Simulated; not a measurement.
What PBE and PBE0 cost for BH2F2

BH2F2 has 5 atoms, and is taken here as neutral and with spin multiplicity 2. A geometry optimisation at the PBE0-D4/def2-SVP level (52 basis functions) finished in 96 s, on 1 thread of an Arm Neoverse V2. Every run below took under five minutes.

Neighbour distances at the start: F–F 1.31 Å, B–H 1.20 Å. No bond of normal length joins BH2 and F2, which come within 2.52 Å. Geometry optimisation, computed with an electronic-structure code. Settings: def2-SVP (52 functions); unrestricted. PBE0-D4 took 96 s on 1 thread of an Arm Neoverse V2. Result: energy −225.24162 hartree, dipole 0.88 D.

Neighbour distances at the start: F–F 1.34 Å, B–H 1.21 Å. No bond of normal length joins BH2 and F2, which come within 2.51 Å. Geometry optimisation, run with an electronic-structure code. Settings: def2-SVP (52 functions); unrestricted. PBE-D4 took 39 s on 1 thread of an Arm Neoverse V1. Result: energy −225.22941 hartree, dipole 1.86 D.

The PBE0-D4 run was launched with:
    dft run input.yaml --threads 1 --pin off --max-ram 2048MiB --backend cpu --events-out ev --progress --plain --runs-dir out

Times are wall-clock times, each measured once on a host shared with other jobs, which makes it rough. The program was a development build of December 2026, and later builds may differ in speed. Unless noted, its times include a search for a lower state from other starts. The results hold for the settings shown, and need not be converged.
